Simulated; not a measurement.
What PBE and HSE06 cost for W17BiSe35

The system is a supercell of composition W17BiSe35 with a charge of −1 per cell. A run at the HSE06 level (53 atoms, 1×1×1 shifted k mesh) finished in 2.5 min, on one NVIDIA H100 GPU and 2 threads of an AMD EPYC 7R13 (Zen 3), building on an earlier run. Every run below took under five minutes.

Cell: 53 atoms, edges of 9.750, 9.750 and 12.826 Å, angles of 90°, 90° and 120°, 19.92 Å³ per atom. Single points with forces, run with an electronic-structure code. Settings: a 1×1×1 shifted k mesh; spin-polarised; total moment held. Hardware for each run: one NVIDIA H100 GPU and 2 threads of an AMD EPYC 7R13 (Zen 3).

Method  Basis                         Gap (eV)  Largest force (eV/Å)  Net moment (μB)  Wall time  Notes
LDA     PAW (an earlier set), 420 eV  0.05      0.537                 2.00             10 s
PBE     PAW (an earlier set), 550 eV  0.14      0.027                 2.00             9.1 s
r²SCAN  PAW (an earlier set), 500 eV  0.30      0.444                 2.00             11 s
HSE06   PAW (an earlier set), 420 eV  –         0.649                 –                2.5 min    started from an earlier run; also populations, field gradients and analysis of states

No ratio to PBE is drawn for r²SCAN or HSE06, since the runs differ in settings. At one k point in this cell, the results of HSE06 may be off.

Times are wall-clock times, each measured once on a host shared with other jobs, which makes it rough. Other jobs may have used the GPU too. The program was a development build of December 2026, and later builds may differ in speed. With spin, its times can include a search for a lower state. Gaps lie between the cell's highest filled and lowest empty level on the k mesh. The 1×1×1 mesh is coarse, and a denser one would cost more. Results belong to these settings; their convergence is not shown here.
